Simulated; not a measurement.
# CH3Al2Si: results and run times by method

CH3Al2Si has 7 atoms, and is taken here as neutral and with spin multiplicity 2. A run at the r²SCAN-D4/def2-SVP level (83 basis functions) took 3.0 s, on 1 thread of an Intel Xeon 6975P-C (Granite Rapids). Every run below took under ten seconds.

Neighbour distances: Al–Al 2.72 Å, Si–C 1.77 Å, Al–C 1.98 to 1.99 Å, Al–H 1.57 to 1.64 Å. Single points, run with an electronic-structure code. Settings: unrestricted. Each one ran with 1 thread of an Intel Xeon 6975P-C (Granite Rapids).

| Method | Basis | Energy (hartree) | Wall time | Notes |
| --- | --- | --- | --- | --- |
| r²SCAN-D4 | def2-SVP (83 functions) | −813.74749 | 3.0 s | no search from other starts |
| HF | STO-3G (35 functions) | −802.54236 | 0.84 s |  |

No ratio is drawn from the two times, since the runs differ in settings. ⟨S²⟩ of the unrestricted determinant reaches 1.36, against 0.75 for a pure spin state.

The r²SCAN-D4/def2-SVP run was launched with `dft run input.yaml --threads 1 --pin off --max-ram 2610MiB --events-out events.jsonl --progress --plain --runs-dir runs`.

Each time is the wall time of a single run on a host shared with other jobs, which makes it rough. The times of the program are those of a development build of December 2026. Unless noted, its times include a search for a lower state from other starts. The results hold for the settings shown, and need not be converged.
